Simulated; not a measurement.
# What PBE and CCSDT(Q) cost for CH2Mo

CH2Mo has 4 atoms, and is taken here as neutral and with spin multiplicity 1. A run at the CCSDT(Q)/def2-SVP level (55 basis functions) took 2.9 min, on 1 thread of an Arm Neoverse N1. Every run below took under ten minutes.

Neighbour distances: Mo–C 1.87 Å, C–H 1.10 Å. Single points, computed with an electronic-structure code. Settings: def2-SVP (55 functions); core potential. Each run used 1 thread of an Arm Neoverse N1.

| Method | Energy (hartree) | Correlation energy (hartree) | Wall time | Notes |
| --- | --- | --- | --- | --- |
| PBE | −107.26519 | – | 81 s | unrestricted |
| B97M-V | −107.28371 | – | 5.0 min | unrestricted |
| r²SCAN | −107.30370 | – | 2.2 min | unrestricted |
| HF | −106.38012 | – | 23 s | unrestricted |
| B3LYP | −107.31783 | – | 35 s | unrestricted |
| PBE0 | −107.22765 | – | 35 s | unrestricted |
| ωB97M-V | −107.15814 | – | 4.7 min | unrestricted |
| B2PLYP | −107.04631 | – | 88 s | 5 frozen orbitals; unrestricted |
| RPA@PBE | −106.80095 | −0.46946 | 1.8 min | 5 frozen orbitals; unrestricted |
| MRCISD+Q(8,8) | −106.62977 | – | 62 s | frozen core |
| CCSD(T) | −106.63291 | −0.33107 | 65 s | 5 frozen orbitals |
| CCSDT(Q) | −106.63780 | −0.33595 | 2.9 min | 5 frozen orbitals |

With matching settings and hardware, CCSD(T) took about as long as MRCISD+Q(8,8), and CCSDT(Q) about 2.8 times as long. ⟨S²⟩ of the unrestricted determinant reaches 2.61, against 0.00 for a pure spin state. CCSDT(Q) lies 4.89 millihartree below CCSD(T).

The CCSDT(Q) run was launched with `dft run in.yaml --threads 1 --pin off --events-out ev --progress --plain --max-ram 2393MiB`.

Times are wall-clock times, each measured once on a shared host, where other jobs can slow it. The times of the program are those of a development build of December 2026. Unless noted, its times include a search for a lower state from other starts. The results hold for the settings shown, and need not be converged.
